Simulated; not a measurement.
The cost of calculations on H2OCl

H2OCl (SMILES O.[Cl-]) has 4 atoms, and is taken here with a charge of −1 and with spin multiplicity 1. A run at the CCSD(T)/def2-TZVPPD level (125 basis functions) finished in 2.6 s, on 2 threads of an Intel Xeon 6975P-C (Granite Rapids).

Neighbour distances: O–H 0.96 to 0.99 Å. No bond of normal length joins Cl and H2O, which come within 2.11 Å. Single points, computed with an electronic-structure code. Each run used 2 threads of an Intel Xeon 6975P-C (Granite Rapids).

Method     Basis                        Energy (hartree)  Correlation energy (hartree)  HOMO–LUMO gap (eV)  Wall time  Notes
PBE-D4     def2-TZVPPD (125 functions)  −536.50351        –                             –                   0.40 s
revPBE-D4  def2-TZVPPD (125 functions)  −536.66841        –                             –                   0.40 s
B97M-V     def2-TZVPPD (125 functions)  −536.62488        –                             –                   1.2 s
r²SCAN-D4  def2-TZVPPD (125 functions)  −536.70115        –                             –                   0.75 s
HF         STO-3G (16 functions)        −529.47465        –                             –                   0.05 s
HSE06-D4   def2-TZVPPD (125 functions)  −536.52627        –                             –                   0.55 s
PBE0-D4    def2-TZVPPD (125 functions)  −536.53778        –                             6.00                0.50 s
ωB97M-V    def2-TZVPPD (125 functions)  −536.71972        –                             –                   1.2 s
B2PLYP     def2-TZVPPD (125 functions)  −536.59373        –                             –                   0.80 s     6 frozen orbitals
MP2        def2-QZVPPD (211 functions)  −536.17521        −0.51461                      –                   1.8 s      6 frozen orbitals
CCSD(T)    def2-TZVPPD (125 functions)  −536.15759        −0.51205                      –                   2.6 s      6 frozen orbitals

At the same numerical settings on the same kind of machine, ωB97M-V/def2-TZVPPD took about as long as B97M-V/def2-TZVPPD, and CCSD(T)/def2-TZVPPD about 2.1 times as long. No ratio to B97M-V/def2-TZVPPD is drawn for the other higher levels, because of different settings or a very short run.

The CCSD(T)/def2-TZVPPD run was launched with:
    dft run in.yaml --threads 2 --pin off --events-out ev --progress --plain --max-ram 5222MiB

Each time is the wall time of a single run on a shared host, where other jobs can slow it. The program was a development build of December 2026, and later builds may differ in speed. Unless noted, its times include a search for a lower state from other starts. The results hold for the settings shown, and need not be converged.
